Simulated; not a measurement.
# BSO: results and run times by method

BSO (SMILES O=B[S]) has 3 atoms, and is taken here as neutral and with spin multiplicity 2. A run at the CCSD(T)/def2-TZVPP level (104 basis functions) needed 37 s, on 1 thread of an AMD EPYC (Zen 3). Every run below took under a minute.

Neighbour distances: B–S 1.75 Å, B–O 1.22 Å. Single points, run with an electronic-structure code. Settings: unrestricted. Hardware for each run: 1 thread of an AMD EPYC (Zen 3).

| Method | Basis | Energy (hartree) | Correlation energy (hartree) | Dipole (D) | Wall time | Notes |
| --- | --- | --- | --- | --- | --- | --- |
| PBE0 | def2-TZVPD (123 functions) | −498.08615 | – | 2.59 | 14 s | also forces |
| CCSD(T) | def2-TZVPP (104 functions) | −497.67383 | −0.50128 | – | 37 s | 7 frozen orbitals |

No cost ratio is given, since the runs differ in settings.

Another geometry was used too. Neighbour distances: B–S 1.74 Å, B–O 1.19 Å. Single point, run with an electronic-structure code. Settings: def2-SVP (46 functions); unrestricted; no search from other starts. r²SCAN-D4 took 4.8 s on 1 thread of an AMD EPYC (Zen 3). Result: energy −498.01028 hartree.

A busy host probably lengthened the run of r²SCAN-D4.

The CCSD(T)/def2-TZVPP run was launched with `dft run input.yaml --threads 1 --pin off --max-ram 2610MiB --events-out events.jsonl --progress --plain --runs-dir runs`.

Times are wall-clock times, each measured once on a shared host, where other jobs can slow it. The program was a development build of December 2026, and later builds may differ in speed. Unless noted, its times include a search for a lower state from other starts. Results belong to these settings; their convergence is not shown here.
